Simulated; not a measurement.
# The cost of calculations on Al32As31H

The system is a supercell of composition Al32As31H with a charge of +2 per cell. A run at the HSE06 level (64 atoms, 1×1×1 k mesh) needed 89 s, on one NVIDIA H100 GPU and 2 threads of an AMD EPYC 7R13 (Zen 3).

Cell: 64 atoms, edges of 11.348 Å, angles of 90°, 22.83 Å³ per atom. Single points with forces, populations and analysis of states, computed with an electronic-structure code. Settings: plane waves to 420 eV with PAW; no spin polarisation. Each run used one NVIDIA H100 GPU and 2 threads of an AMD EPYC 7R13 (Zen 3).

| Method | k mesh | Gap (eV) | Largest force (eV/Å) | Wall time | Notes |
| --- | --- | --- | --- | --- | --- |
| PBE | 1×1×1 shifted | 1.66 | 0.103 | 59 s | symmetry off |
| PBEsol | 1×1×1 | 1.07 | 0.156 | 32 s |  |
| HSE06 | 1×1×1 | 1.80 | 0.135 | 89 s |  |

No ratio to PBE is drawn for HSE06, since the runs differ in settings. The gap is 0.73 eV wider with HSE06 than with PBEsol. A busy host probably lengthened the runs of PBE and PBEsol.

The HSE06 run was launched with `dft run in.yaml --threads 2 --pin off --max-ram 30400MiB --runs-dir r --events-out ev --progress --plain --backend cuda --devices 0, --max-vram 18GiB`.

Times are wall-clock times, each measured once on a host shared with other jobs, which makes it rough. Other jobs may have used the GPU too. The times of the program are those of a development build of December 2026. Gaps lie between the cell's highest filled and lowest empty level on the k mesh. The results hold for the settings shown, and need not be converged.
